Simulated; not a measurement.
# Timings for Si2H2BrClF: HF and r²SCAN

Si2H2BrClF has 7 atoms, and is taken here with a charge of +1 and with spin multiplicity 1. A run at the r²SCAN-D4/def2-SVP level (110 basis functions) finished in 2.1 s, on 2 threads of an Intel Xeon Platinum 8375C (Ice Lake). Every run below took under ten seconds.

Neighbour distances: Si–Cl 1.96 Å, Si–F 1.69 Å, Br–H 1.41 Å, Si–H 1.47 Å. No bond of normal length joins HBr, SiCl and SiHF, which come within 1.79 Å. Single points, run with an electronic-structure code. Each run used 2 threads of an Intel Xeon Platinum 8375C (Ice Lake).
- r²SCAN-D4 (def2-SVP, 110 functions; no search from other starts): 2.1 s; energy −3713.24951 hartree, HOMO–LUMO gap 0.13 eV
- HF (STO-3G, 52 functions): 0.38 s; energy −3669.43412 hartree

No cost ratio is given, since the runs differ in settings.

The r²SCAN-D4/def2-SVP run was launched with `dft run input.yaml --threads 2 --pin off --max-ram 4350MiB --events-out events.jsonl --progress --plain --runs-dir runs`.

Times are wall-clock times, each measured once on a shared host, where other jobs can slow it. The times of the program are those of a development build of December 2026. Unless noted, its times include a search for a lower state from other starts. Results belong to these settings; their convergence is not shown here.
